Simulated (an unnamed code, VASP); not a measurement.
# CrTlS2: results and run times by method

The system is a crystal of composition CrTlS2.

Starting cell: 4 atoms, space group R3m, edges of 7.566 Å, angles of 27.1°, 19.80 Å³ per atom. Relaxations at fixed volume, computed with the unnamed code. Further output: populations. Settings: plane waves to 420 eV with PAW; an 8×8×8 k mesh; spin-polarised; started from an earlier run. Hardware for each run: 4 threads of an Arm Neoverse V1.

| Method | Gap (eV) | Net moment (μB) | Wall time |
| --- | --- | --- | --- |
| PBE-D3(BJ)-ATM | none | 3.00 | 93 s |
| revPBE-D3(BJ) | none | 3.00 | 67 s |

No cost ratio is given, because of a start from an earlier run.

Another cell: 8 atoms, space group R3m, edges of 6.393, 3.691 and 7.514 Å, angles of 90°, 106.5° and 90°, 21.26 Å³ per atom. Single point with forces, stress, populations and fields on a grid, computed with VASP 6.6.1. Settings: plane waves to 550 eV with PAW (Cr_pv, S, Tl_d); a 3×5×3 k mesh; spin-polarised; r²SCAN+U (U = 2 eV on Cr). Result: no gap, pressure 3.6 GPa, largest force 3.171 eV/Å, net moment 6.08 μB.

The forces show that the atoms are well away from equilibrium. r²SCAN+U includes a first step with PBE.

Each step of the r²SCAN+U run was launched with `mpirun -np 1 vasp_std > vasp.out`.

Times are wall-clock times, each measured once on a shared host, where other jobs can slow it. The times of the unnamed code are those of a development build of December 2026. With spin, its times can include a search for a lower state. The results hold for the settings shown, and need not be converged.
